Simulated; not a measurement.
# How long does r²SCAN take for In8Se8?

The system is a slab of composition In8Se8. A relaxation of the atoms and part of the cell at the r²SCAN-D3(BJ) level (16 atoms, 9×9×1 k mesh) needed 16 min, on 8 threads of an Intel Xeon Platinum 8259CL (Cascade Lake).

Starting cell: 16 atoms, edges of 4.034, 4.034 and 80.620 Å, angles of 90°, 90° and 120°. Relaxations of the atoms and part of the cell, computed with an electronic-structure code. Settings: a 9×9×1 k mesh; no spin polarisation. Each run used 8 threads of an Intel Xeon Platinum 8259CL (Cascade Lake).

| Method | Basis | Gap (eV) | Wall time |
| --- | --- | --- | --- |
| LDA | PAW (an earlier set), 420 eV | 0.60 | 7.2 min |
| PBEsol | PAW (an earlier set), 420 eV | 0.73 | 6.3 min |
| r²SCAN-D3(BJ) | PAW (an earlier set), 500 eV | 1.15 | 16 min |

No ratio to LDA is drawn for r²SCAN-D3(BJ), since the runs differ in settings.

The r²SCAN-D3(BJ) run was launched with `dft run input.yaml --threads 8 --pin off --max-ram 30720MiB --backend cpu --events-out ev --progress --plain --runs-dir out`.

Times are wall-clock times, each measured once on a host shared with other jobs, which makes it rough. The program was a development build of December 2026, and later builds may differ in speed. Gaps lie between the cell's highest filled and lowest empty level on the k mesh. The results hold for the settings shown, and need not be converged.
